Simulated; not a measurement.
# What PBEsol and HSE06 cost for K8Mg3Zn5F24

The system is a periodic cell of composition K8Mg3Zn5F24. A run at the HSE06 level (40 atoms, 1×1×1 shifted k mesh) needed 12 s, on one NVIDIA GB300 GPU and 8 threads of an Arm Neoverse V2.

Cell: 40 atoms, edges of 8.062 Å, angles of 90°, 13.10 Å³ per atom. Single point with forces, populations and analysis of states, computed with an electronic-structure code. Settings: plane waves to 420 eV with PAW; a 1×1×1 shifted k mesh; no spin polarisation; symmetry off. HSE06 took 12 s on one NVIDIA GB300 GPU and 8 threads of an Arm Neoverse V2. Result: gap 8.01 eV, largest force 0.099 eV/Å.

Starting cell: 40 atoms, space group P1, edges of 8.058 Å, angles of 90°, 13.08 Å³ per atom. Relaxation of the atoms and part of the cell, computed with an electronic-structure code. Further output: populations. Settings: plane waves to 420 eV with PAW; a 1×1×1 shifted k mesh; no spin polarisation; symmetry off. PBEsol took 6.3 s on one NVIDIA GB300 GPU and 8 threads of an Arm Neoverse V2. Result: relaxed volume 13.10 Å³/atom, gap 5.36 eV.

The HSE06 run was launched with `dft run in.yaml --threads 8 --pin off --max-ram 118750MiB --runs-dir r --events-out ev --progress --plain --backend cuda --devices 0,`.

Times are wall-clock times, each measured once on a shared host, where other jobs can slow it. Other jobs may have used the GPU too. The times of the program are those of a development build of December 2026. Gaps are read on the k mesh, which can miss the band edges. The 1×1×1 mesh is coarse, and a denser one would cost more. The results hold for the settings shown, and need not be converged.
